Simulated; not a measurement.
# The cost of calculations on GeSiH5TeF

GeSiH5TeF (SMILES [F][GeH2][SiH2][TeH]) has 9 atoms, and is taken here as neutral and with spin multiplicity 1. A run at the r²SCAN-D4/def2-SVP level (115 basis functions) took 1.2 s, on 2 threads of an Intel Xeon 6975P-C (Granite Rapids). Every run below took under ten seconds.

Neighbour distances include: Si–Te 2.48 Å, Ge–Si 2.34 Å, Ge–F 1.77 Å, Te–H 1.64 Å. Single points, run with an electronic-structure code. Each one ran with 2 threads of an Intel Xeon 6975P-C (Granite Rapids).

| Method | Basis | Energy (hartree) | HOMO–LUMO gap (eV) | Wall time | Notes |
| --- | --- | --- | --- | --- | --- |
| r²SCAN-D4 | def2-SVP (115 functions) | −2736.99768 | 4.30 | 1.2 s | no search from other starts; core potential |
| HF | STO-3G (64 functions) | −8985.48883 | – | 0.38 s |  |

No ratio is drawn from the two times, since the runs differ in settings.

The r²SCAN-D4/def2-SVP run was launched with `dft run input.yaml --threads 2 --pin off --max-ram 4350MiB --events-out events.jsonl --progress --plain --runs-dir runs`.

Each time is the wall time of a single run on a host shared with other jobs, which makes it rough. The times of the program are those of a development build of December 2026. Unless noted, its times include a search for a lower state from other starts. The results hold for the settings shown, and need not be converged.
